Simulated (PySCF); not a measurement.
# Timings for AlBrF: r²SCAN, B2PLYP and more

AlBrF (SMILES [F][Al][Br]) has 3 atoms, and is taken here as neutral and with spin multiplicity 4, which need not be its ground state. A run at the B2PLYP/STO-6G level (32 basis functions) needed 13 s in PySCF, on 1 thread of an Intel Xeon Platinum 8259CL (Cascade Lake). Every run below took under a minute.

Neighbour distances: Al–Br 2.27 Å, Al–F 1.65 Å. Single points, computed with PySCF 2.14.0. Settings: STO-6G (32 functions); unrestricted. Each one ran with 1 thread of an Intel Xeon Platinum 8259CL (Cascade Lake).
- r²SCAN: 34 s; energy −2901.67959 hartree, dipole 0.82 D
- B3LYP: 12 s; energy −2901.58789 hartree, dipole 0.75 D
- M06-2X: 23 s; energy −2901.53132 hartree, dipole 0.97 D
- B2PLYP (15 frozen orbitals): 13 s; energy −2901.00749 hartree

With matching settings and hardware, B3LYP took about 0.35 times as long as r²SCAN, and B2PLYP about 0.37 times. A ratio under one can come from fewer iterations or a quieter host.

The B2PLYP run was launched with `OMP_NUM_THREADS=1 python run.py`.

Times are wall-clock times, each measured once on a shared host, where other jobs can slow it. The results hold for the settings shown, and need not be converged.
